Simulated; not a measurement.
# CH3ClSSi at 2 levels of theory: results, times and hardware

CH3ClSSi (SMILES CS[Si]Cl) has 7 atoms, and is taken here as neutral and with spin multiplicity 3, which need not be its ground state. A run at the HSE06/cc-pVTZ-DK level (174 basis functions) took 13 s, on 2 threads of an AMD EPYC 7R13 (Zen 3). Every run below took under a minute.

Neighbour distances: Si–Cl 2.10 Å, Si–S 2.12 Å, C–S 1.81 Å, C–H 1.09 Å. Single points, computed with an electronic-structure code. Settings: unrestricted. Hardware for each run: 2 threads of an AMD EPYC 7R13 (Zen 3).

| Method | Basis | Energy (hartree) | Dipole (D) | Wall time | Notes |
| --- | --- | --- | --- | --- | --- |
| HSE06 | cc-pVTZ-DK (174 functions) | −1190.46451 | – | 13 s |  |
| r²SCAN0 | def2-SVP (83 functions) | −1187.24225 | 0.55 | 4.5 s | also forces |

No ratio is drawn from the two times, since the runs differ in settings.

The HSE06/cc-pVTZ-DK run was launched with `dft run in.yaml --threads 2 --pin off --events-out ev --progress --plain --max-ram 22528MiB --backend cpu`.

Each time is the wall time of a single run on a shared host, where other jobs can slow it. The program was a development build of December 2026, and later builds may differ in speed. Unless noted, its times include a search for a lower state from other starts. The results hold for the settings shown, and need not be converged.
